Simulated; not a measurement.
CH6O3Sn at 2 levels of theory: results, times and hardware

CH6O3Sn (SMILES OC(O)[O][SnH3]) has 11 atoms, and is taken here as neutral and with spin multiplicity 1. A run at the r²SCAN-D4/def2-SVP level (112 basis functions) took 1.9 s, on 2 threads of an Arm Neoverse V2.

Neighbour distances include: Sn–O 2.01 Å, C–O 1.34 to 1.41 Å, Sn–H 1.66 to 1.67 Å, O–H 0.96 to 0.97 Å. Single points, run with an electronic-structure code. Hardware for each run: 2 threads of an Arm Neoverse V2.

Method     Basis                     Energy (hartree)  HOMO–LUMO gap (eV)  Wall time  Notes
r²SCAN-D4  def2-SVP (112 functions)  −481.40844        5.97                1.9 s      no search from other starts; core potential
HF         STO-3G (53 functions)     −6225.73342       –                   0.40 s

No cost ratio is given, since the runs differ in settings.

The r²SCAN-D4/def2-SVP run was launched with:
    dft run input.yaml --threads 2 --pin off --max-ram 5220MiB --events-out events.jsonl --progress --plain --runs-dir runs

Times are wall-clock times, each measured once on a host shared with other jobs, which makes it rough. The program was a development build of December 2026, and later builds may differ in speed. Unless noted, its times include a search for a lower state from other starts. The results hold for the settings shown, and need not be converged.
